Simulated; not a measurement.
# How long does PBE0 take for C3H8BI?

C3H8BI (SMILES CCB(C)I) has 13 atoms, and is taken here as neutral and with spin multiplicity 3, which need not be its ground state. A run at the PBE0/def2-SVPD level (179 basis functions) took 24 s, on 2 threads of an Arm Neoverse V1. Every run below took under a minute.

Neighbour distances: B–I 2.18 Å, C–C 1.53 Å, B–C 1.56 to 1.57 Å, C–H 1.10 to 1.11 Å. Single point, computed with an electronic-structure code. Settings: def2-SVPD (179 functions); unrestricted; core potential. PBE0 took 24 s on 2 threads of an Arm Neoverse V1. Result: energy −441.29332 hartree.

Another geometry was used too. Neighbour distances: B–I 2.11 Å, C–C 1.53 Å, B–C 1.57 to 1.58 Å, C–H 1.09 to 1.10 Å. Single point, computed with an electronic-structure code. Settings: def2-SVP (122 functions); unrestricted; no search from other starts; core potential. r²SCAN-D4 took 5.1 s on 2 threads of an Arm Neoverse V1. Result: energy −441.48112 hartree.

The PBE0/def2-SVPD run was launched with `dft run input.yaml --threads 2 --pin off --max-ram 4350MiB --events-out events.jsonl --progress --plain --runs-dir runs`.

Each time is the wall time of a single run on a host shared with other jobs, which makes it rough. The program was a development build of December 2026, and later builds may differ in speed. Unless noted, its times include a search for a lower state from other starts. Results belong to these settings; their convergence is not shown here.
